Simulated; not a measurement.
The cost of calculations on TiSiH3OCl3

TiSiH3OCl3 has 9 atoms, and is taken here as neutral and with spin multiplicity 3, which need not be its ground state. A run at the r²SCAN-D4/def2-SVP level (132 basis functions) finished in 14 s, on 2 threads of an Arm Neoverse V1. Every run below took under a minute.

Neighbour distances: Ti–Cl 2.16 to 2.30 Å, Si–Cl 2.12 Å, Ti–O 1.65 Å, Si–H 1.46 to 1.47 Å. Single points, computed with an electronic-structure code. Settings: unrestricted. Each run used 2 threads of an Arm Neoverse V1.

Method     Basis                     Energy (hartree)  Wall time  Notes
r²SCAN-D4  def2-SVP (132 functions)  −2595.84366       14 s       no search from other starts
HF         STO-3G (62 functions)     −2564.96190       9.6 s

No cost ratio is given, since the runs differ in settings.

The r²SCAN-D4/def2-SVP run was launched with:
    dft run input.yaml --threads 2 --pin off --max-ram 6090MiB --events-out events.jsonl --progress --plain --runs-dir runs

Each time is the wall time of a single run on a shared host, where other jobs can slow it. The times of the program are those of a development build of December 2026. Unless noted, its times include a search for a lower state from other starts. The results hold for the settings shown, and need not be converged.
